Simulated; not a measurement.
# How long does r²SCAN take for AlBSiNH6?

AlBSiNH6 (SMILES B[NH+]=[SiH][AlH2]) has 10 atoms, and is taken here with a charge of +1 and with spin multiplicity 1. A run at the r²SCAN-D4/def2-SVP level (94 basis functions) took 0.80 s, on 2 threads of an Intel Xeon 6975P-C (Granite Rapids). Every run below took under ten seconds.

Neighbour distances include: Al–Si 2.51 Å, Si–N 1.72 Å, B–N 1.43 Å, Si–H 1.47 Å. Single points, computed with an electronic-structure code. Each run used 2 threads of an Intel Xeon 6975P-C (Granite Rapids).
- r²SCAN-D4 (def2-SVP, 94 functions; no search from other starts): 0.80 s; energy −614.51325 hartree, HOMO–LUMO gap 3.15 eV
- HF (STO-3G, 34 functions): 0.10 s; energy −606.09848 hartree

No ratio is drawn from the two times, since the runs differ in settings.

The r²SCAN-D4/def2-SVP run was launched with `dft run input.yaml --threads 2 --pin off --max-ram 4350MiB --events-out events.jsonl --progress --plain --runs-dir runs`.

Each time is the wall time of a single run on a shared host, where other jobs can slow it. The program was a development build of December 2026, and later builds may differ in speed. Unless noted, its times include a search for a lower state from other starts. The results hold for the settings shown, and need not be converged.
